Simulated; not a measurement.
# How long does r²SCAN take for GaSiNF?

GaSiNF (SMILES [F][Ga]1[N]=[Si-]1) has 4 atoms, and is taken here with a charge of −1 and with spin multiplicity 3, which need not be its ground state. A run at the r²SCAN-D4/def2-SVPD level (105 basis functions) needed 11 s, on 1 thread of an Arm Neoverse V2.

Neighbour distances: Ga–Si 2.71 Å, Ga–F 1.97 Å, Ga–N 1.84 Å, Si–N 1.73 Å. Single points, computed with an electronic-structure code. Settings: unrestricted. Hardware for each run: 1 thread of an Arm Neoverse V2.

| Method | Basis | Energy (hartree) | Wall time | Notes |
| --- | --- | --- | --- | --- |
| r²SCAN-D4 | def2-SVPD (105 functions) | −2368.40737 | 11 s | no search from other starts |
| HF | STO-3G (37 functions) | −2338.18305 | 9.3 s |  |

No cost ratio is given, since the runs differ in settings. ⟨S²⟩ of the unrestricted determinant reaches 2.62, against 2.00 for a pure spin state.

The r²SCAN-D4/def2-SVPD run was launched with `dft run input.yaml --threads 1 --pin off --max-ram 2610MiB --events-out events.jsonl --progress --plain --runs-dir runs`.

Times are wall-clock times, each measured once on a host shared with other jobs, which makes it rough. The program was a development build of December 2026, and later builds may differ in speed. Unless noted, its times include a search for a lower state from other starts. Results belong to these settings; their convergence is not shown here.
